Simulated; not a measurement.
# The cost of calculations on C4H7BF2O2

C4H7BF2O2 has 16 atoms, and is taken here as neutral and with spin multiplicity 1. A run at the r²SCAN-D4/def2-SVP level (161 basis functions) needed 1.0 s, on 4 threads of an AMD EPYC 9R45 (Zen 5).

Neighbour distances include: C–O 1.20 to 1.42 Å, B–F 1.34 Å, B–O 1.86 Å, C–C 1.50 to 1.54 Å. Single points, computed with an electronic-structure code. Each run used 4 threads of an AMD EPYC 9R45 (Zen 5).
- r²SCAN-D4 (def2-SVP, 161 functions; no search from other starts): 1.0 s; energy −531.10556 hartree
- HF (STO-3G, 52 functions): 0.18 s; energy −521.98585 hartree

No ratio is drawn from the two times, since the runs differ in settings.

The r²SCAN-D4/def2-SVP run was launched with `dft run input.yaml --threads 4 --pin off --max-ram 7830MiB --events-out events.jsonl --progress --plain --runs-dir runs`.

Each time is the wall time of a single run on a shared host, where other jobs can slow it. The program was a development build of December 2026, and later builds may differ in speed. Unless noted, its times include a search for a lower state from other starts. Results belong to these settings; their convergence is not shown here.
